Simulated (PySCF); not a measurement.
# Timings for C5H13BO2: CAM-B3LYP and PBE0

C5H13BO2 (SMILES COB(OC)C(C)C) has 21 atoms, and is taken here as neutral and with spin multiplicity 1. An NMR calculation at the PBE0/pcSseg-1 level (201 basis functions) took 94 s in PySCF, on 1 thread of an Intel Xeon at 2.5 GHz.

Neighbour distances include: C–O 1.40 Å, B–O 1.36 Å, C–C 1.53 Å, B–C 1.59 Å. NMR calculations, run with PySCF 2.14.0 (with in-house routines). Settings: pcSseg-1 (201 functions); density fitting. Hardware for each run: 1 thread of an Intel Xeon at 2.5 GHz.
- CAM-B3LYP: 2.2 min; mean C shielding 151.4 ppm, mean H shielding 29.17 ppm, HOMO–LUMO gap 11.54 eV
- PBE0 (continuum solvent, chloroform): 94 s; mean C shielding 153.7 ppm, mean H shielding 29.07 ppm, HOMO–LUMO gap 9.22 eV

No ratio is drawn from the two times, since the runs differ in settings.

Times are wall-clock times, each measured once on a shared host, where other jobs can slow it. Results belong to these settings; their convergence is not shown here.
